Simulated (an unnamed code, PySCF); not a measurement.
# The cost of calculations on C4H12BP

C4H12BP has 18 atoms, and is taken here as neutral and with spin multiplicity 1. A run at the CCSD(T)/def2-SVP level (148 basis functions) finished in 43 s in the unnamed code, on 4 threads of an Arm Neoverse N1, building on an earlier run.

Neighbour distances: C–P 1.85 Å, B–P 1.88 Å, B–C 1.58 Å, C–H 1.10 to 1.11 Å. Single points, run with the unnamed code. Settings: no search from other starts; started from an earlier run. Hardware for each run: 4 threads of an Arm Neoverse N1.

| Method | Basis | Energy (hartree) | Correlation energy (hartree) | HOMO–LUMO gap (eV) | Dipole (D) | Wall time | Notes |
| --- | --- | --- | --- | --- | --- | --- | --- |
| LDA | def2-TZVP (264 functions) | −522.86087 | – | 3.29 | – | 3.0 s |  |
| PBE-D4 | def2-TZVP (264 functions) | −525.52426 | – | 3.39 | – | 5.0 s |  |
| r²SCAN-D4 | def2-TZVP (264 functions) | −525.80419 | – | 3.83 | 1.32 | 12 s | also forces |
| LC-ωPBE | def2-TZVP (264 functions) | −525.72535 | – | 10.00 | – | 6.5 s |  |
| PBE0-D4 | def2-TZVP (264 functions) | −525.59303 | – | 5.29 | – | 7.5 s |  |
| ωB97X-V | def2-TZVP (264 functions) | −525.84418 | – | 9.59 | – | 19 s |  |
| MP2 | def2-TZVP (264 functions) | −524.90624 | −0.93592 | – | – | 7.0 s | 10 frozen orbitals |
| RPA@PBE | def2-TZVP (264 functions) | −525.52502 | −1.61687 | – | – | 14 s | 10 frozen orbitals |
| CCSD(T) | def2-SVP (148 functions) | −524.55848 | −0.90160 | – | – | 43 s | 10 frozen orbitals |

No ratio to PBE-D4/def2-TZVP is drawn for the higher levels, because of different settings or a start from an earlier run.

Another geometry was used too. Neighbour distances: C–P 1.86 Å, B–P 1.89 Å, B–C 1.58 Å, C–H 1.09 Å. NMR calculations with field gradients, run with PySCF 2.14.0 (with in-house routines). Settings: pcSseg-1 (169 functions); density fitting. Each one ran with 1 thread of an Arm Neoverse N1.

| Method | Mean C shielding (ppm) | Mean H shielding (ppm) | HOMO–LUMO gap (eV) | Notes |
| --- | --- | --- | --- | --- |
| OLYP | 170.2 | 30.56 | 3.60 | also a triplet excitation and fields on a grid |
| PBE0 | 174.2 | 30.56 | 5.47 |  |

The CCSD(T)/def2-SVP run was launched with `dft run in.yaml --threads 4 --pin off --events-out ev --progress --plain --max-ram 8704MiB`.

Each time is the wall time of a single run on a host shared with other jobs, which makes it rough. The times of the unnamed code are those of a development build of December 2026. The results hold for the settings shown, and need not be converged.
